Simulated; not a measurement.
# How long does PBE0 take for CH6FGeIn?

CH6FGeIn (SMILES [CH3][In]([F])[GeH3]) has 10 atoms, and is taken here as neutral and with spin multiplicity 3, which need not be its ground state. A run at the PBE0/def2-TZVPD level (241 basis functions) took 46 s, on 2 threads of an Arm Neoverse V1. Every run below took under a minute.

Neighbour distances include: In–Ge 2.62 Å, In–F 2.00 Å, In–C 2.17 Å, Ge–H 1.55 Å. Single point, computed with an electronic-structure code. Settings: def2-TZVPD (241 functions); unrestricted; core potential. PBE0 took 46 s on 2 threads of an Arm Neoverse V1. Result: energy −2408.23473 hartree.

Another geometry was used too. Neighbour distances include: In–Ge 2.64 Å, In–F 2.00 Å, In–C 2.24 Å, Ge–H 1.52 Å. Single point, computed with an electronic-structure code. Settings: def2-SVP (116 functions); unrestricted; no search from other starts; core potential. r²SCAN-D4 took 6.0 s on 2 threads of an Arm Neoverse V1. Result: energy −2408.19704 hartree.

The PBE0/def2-TZVPD run was launched with `dft run input.yaml --threads 2 --pin off --max-ram 4350MiB --events-out events.jsonl --progress --plain --runs-dir runs`.

Times are wall-clock times, each measured once on a shared host, where other jobs can slow it. The times of the program are those of a development build of December 2026. Unless noted, its times include a search for a lower state from other starts. Results belong to these settings; their convergence is not shown here.
